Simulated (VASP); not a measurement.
# CsB: results and run times by method

The system is a crystal of composition CsB. A run at the r²SCAN level (2 atoms, 6×6×6 k mesh) finished in 66 s in VASP, with 1 MPI rank on an AMD EPYC 7R13 (Zen 3).

Cell: 2 atoms, space group Fm-3m, edges of 4.893 Å, angles of 60°, 41.42 Å³ per atom. Single points, computed with VASP 6.6.1. Settings: a 6×6×6 k mesh; no spin polarisation. Each one ran with 1 MPI rank on an AMD EPYC 7R13 (Zen 3).

| Method | Basis | Gap (eV) | Pressure (GPa) | Wall time | Notes |
| --- | --- | --- | --- | --- | --- |
| LDA | PAW (B, Cs_sv), 500 eV | none | −1.9 | 9.7 s |  |
| r²SCAN | PAW (B, Cs_sv), 550 eV | none | −0.2 | 66 s | also fields on a grid |

No ratio is drawn from the two times, since the runs differ in settings. The time of r²SCAN includes a first step with PBE, which took 14 s.

Each step of the r²SCAN run was launched with `mpirun -np 1 vasp_std > vasp.out`.

Each time is the wall time of a single run on a host shared with other jobs, which makes it rough. The results hold for the settings shown, and need not be converged.
